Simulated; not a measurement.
# Timings for C3H12B2OSi: r²SCAN and PBE0

C3H12B2OSi (SMILES BOB[Si](C)(C)C) has 19 atoms, and is taken here as neutral and with spin multiplicity 3, which need not be its ground state. A run at the PBE0/def2-SVPD level (243 basis functions) took 11 s, on 4 threads of an Arm Neoverse V2. Every run below took under a minute.

Neighbour distances include: Si–C 1.89 to 1.90 Å, B–Si 2.04 Å, B–O 1.33 to 1.34 Å, C–H 1.10 Å. Single point, run with an electronic-structure code. Settings: def2-SVPD (243 functions); unrestricted. PBE0 took 11 s on 4 threads of an Arm Neoverse V2. Result: energy −535.21629 hartree.

Another geometry was used too. Neighbour distances include: Si–C 1.92 Å, B–Si 2.00 Å, B–O 1.29 to 1.30 Å, C–H 1.09 Å. Single point, run with an electronic-structure code. Settings: def2-SVP (162 functions); unrestricted; no search from other starts. r²SCAN-D4 took 3.9 s on 4 threads of an Arm Neoverse V2. Result: energy −535.44411 hartree.

The PBE0/def2-SVPD run was launched with `dft run input.yaml --threads 4 --pin off --max-ram 7830MiB --events-out events.jsonl --progress --plain --runs-dir runs`.

Each time is the wall time of a single run on a host shared with other jobs, which makes it rough. The times of the program are those of a development build of December 2026. Unless noted, its times include a search for a lower state from other starts. The results hold for the settings shown, and need not be converged.
